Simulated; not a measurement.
GaAlHF: results and run times by method

GaAlHF has 4 atoms, and is taken here with a charge of +1 and with spin multiplicity 2. A run at the CCSDT(Q)/cc-pVDZ level (64 basis functions) took 7.5 s, on one NVIDIA H100 GPU and 2 threads of an AMD EPYC 7R13 (Zen 3). Every run below took under a minute.

Neighbour distances: Ga–Al 2.75 Å, Ga–F 1.77 Å, Al–H 1.65 Å. Single points, computed with an electronic-structure code. Settings: unrestricted.

Method    Basis                    Energy (hartree)  Correlation energy (hartree)  Wall time  Hardware                                            Notes
PBE       cc-pVDZ (64 functions)   −2266.89732       –                             1.6 s      1 thread, AMD EPYC 7R13 (Zen 3)
r²SCAN    cc-pVDZ (64 functions)   −2267.33222       –                             4.1 s      1 thread, AMD EPYC 7R13 (Zen 3)
HF        cc-pVDZ (64 functions)   −2264.91470       –                             4.2 s      1 thread, AMD EPYC 7R13 (Zen 3)
B3LYP     cc-pVDZ (64 functions)   −2267.48945       –                             2.7 s      1 thread, AMD EPYC 7R13 (Zen 3)
PBE0      cc-pVDZ (64 functions)   −2266.95358       –                             2.6 s      1 thread, AMD EPYC 7R13 (Zen 3)
ωB97M-V   cc-pVDZ (64 functions)   −2267.27295       –                             11 s       1 thread, AMD EPYC 7R13 (Zen 3)
PBE-QIDH  cc-pVDZ (64 functions)   −2266.42583       –                             4.3 s      1 thread, AMD EPYC 7R13 (Zen 3)                     20 frozen orbitals
RPA@PBE   cc-pVDZ (64 functions)   −2265.33891       −0.47279                      2.6 s      1 thread, AMD EPYC 7R13 (Zen 3)                     20 frozen orbitals
CCSD(T)   cc-pVDZ (64 functions)   −2265.21623       −0.30153                      14 s       1 thread, AMD EPYC 7R13 (Zen 3)                     20 frozen orbitals
CCSD(T)   cc-pVTZ (121 functions)  −2265.41307       −0.38324                      7.5 s      1 × NVIDIA H100 + 2 threads, AMD EPYC 7R13 (Zen 3)  20 frozen orbitals; also forces
CCSDT(Q)  cc-pVDZ (64 functions)   −2265.21811       −0.30340                      7.5 s      1 × NVIDIA H100 + 2 threads, AMD EPYC 7R13 (Zen 3)  20 frozen orbitals

No ratio to PBE/cc-pVDZ is drawn for the higher levels, because of different hardware or settings or searches for a lower state. CCSDT(Q)/cc-pVDZ lies 1.88 millihartree below CCSD(T)/cc-pVDZ.

Another geometry was used too. Neighbour distances: Ga–Al 2.70 Å, Ga–F 1.77 Å, Al–H 1.75 Å. Single points, computed with an electronic-structure code. Settings: cc-pVDZ (64 functions). Each one ran with 1 thread of an Arm Neoverse V1.

Method         Energy (hartree)  Correlation energy (hartree)  Wall time  Notes
PBE            −2266.87231       –                             4.3 s      unrestricted
MP2            −2265.15738       −0.27658                      6.0 s      20 frozen orbitals; unrestricted
MRCISD+Q(9,9)  −2265.18511       –                             56 s       frozen core; restricted open-shell

No ratio to PBE is drawn for MP2 or MRCISD+Q(9,9), because of different settings or searches for a lower state.

The CCSDT(Q)/cc-pVDZ run was launched with:
    dft run in.yaml --threads 2 --pin off --events-out ev --progress --plain --max-ram 24576MiB --backend cuda --devices 0, --max-vram 18GiB

Each time is the wall time of a single run on a host shared with other jobs, which makes it rough. Other jobs may have used the GPU too. The times of the program are those of a development build of December 2026. Unless noted, its times include a search for a lower state from other starts. Results belong to these settings; their convergence is not shown here.
